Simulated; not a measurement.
How long does HSE06 take for NaSi11O24?

The system is a supercell of composition NaSi11O24. A run at the HSE06 level (36 atoms, 1×1×1 shifted k mesh) needed 2.0 min, on 8 threads of an AMD EPYC 7R43 (Zen 3), building on an earlier run. Every run below took under five minutes.

Cell: 36 atoms, edges of 7.454, 7.454 and 10.042 Å, angles of 70.3°, 70.3° and 71.4°, 13.36 Å³ per atom. Single points with forces, run with an electronic-structure code. Settings: spin-polarised; total moment held. Hardware for each run: 8 threads of an AMD EPYC 7R43 (Zen 3).

Method  Basis                         k mesh         Gap (eV)  Largest force (eV/Å)  Net moment (μB)  Wall time  Notes
LDA     PAW (an earlier set), 420 eV  1×1×1 shifted  none      0.611                 1.00             7.8 s
PBE     PAW (an earlier set), 420 eV  1×1×1          0.13      0.494                 1.00             5.4 s      started from an earlier run
r²SCAN  PAW (an earlier set), 500 eV  1×1×1 shifted  none      1.088                 1.00             93 s
HSE06   PAW (an earlier set), 420 eV  1×1×1 shifted  0.66      1.710                 1.00             2.0 min    started from an earlier run; also populations, field gradients and analysis of states

No ratio to PBE is drawn for r²SCAN or HSE06, since the runs differ in settings. HSE06 gives a gap of 0.66 eV where LDA gives none. At one k point in this cell, the results of HSE06 may be off.

The HSE06 run was launched with:
    dft run input.yaml --threads 8 --pin off --max-ram 18841MiB --backend cpu --events-out ev --progress --plain --runs-dir out

Times are wall-clock times, each measured once on a host shared with other jobs, which makes it rough. The program was a development build of December 2026, and later builds may differ in speed. With spin, its times can include a search for a lower state. Gaps lie between the cell's highest filled and lowest empty level on the k mesh. The 1×1×1 mesh is coarse, and a denser one would cost more. Results belong to these settings; their convergence is not shown here.
